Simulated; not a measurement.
GaHBrF: results and run times by method

GaHBrF has 4 atoms, and is taken here with a charge of +1 and with spin multiplicity 2. A run at the CCSD(T)/cc-pVDZ level (73 basis functions) took 61 s, on 1 thread of an Arm Neoverse V2.

Neighbour distances: Ga–Br 2.27 Å, Ga–F 1.75 Å, Ga–H 1.54 Å. Single points, computed with an electronic-structure code. Settings: cc-pVDZ (73 functions); unrestricted. Each run used 1 thread of an Arm Neoverse V2.

Method   Energy (hartree)  Correlation energy (hartree)  Wall time  Notes
BLYP     −4599.17269       –                             20 s
PBE      −4598.30785       –                             21 s
r²SCAN   −4599.00858       –                             58 s
HF       −4595.34141       –                             14 s
B3LYP    −4599.15149       –                             30 s
HSE06    −4598.42821       –                             30 s
ωB97M-V  −4598.80097       –                             3.4 min
B2PLYP   −4598.16728       –                             31 s       19 frozen orbitals
MP2      −4595.71166       −0.37025                      15 s       19 frozen orbitals
RPA@PBE  −4595.90681       −0.65007                      26 s       19 frozen orbitals
CCSD(T)  −4595.74292       −0.40151                      61 s       19 frozen orbitals

No ratio to PBE is drawn for the higher levels, because of different settings or searches for a lower state. MP2 gives 92 % of the correlation energy of CCSD(T).

The CCSD(T) run was launched with:
    dft run run.yaml --threads 1 --pin off --max-ram 2610MiB --events-out events.jsonl --progress --plain --runs-dir runs

Each time is the wall time of a single run on a host shared with other jobs, which makes it rough. The program was a development build of December 2026, and later builds may differ in speed. Unless noted, its times include a search for a lower state from other starts. Results belong to these settings; their convergence is not shown here.
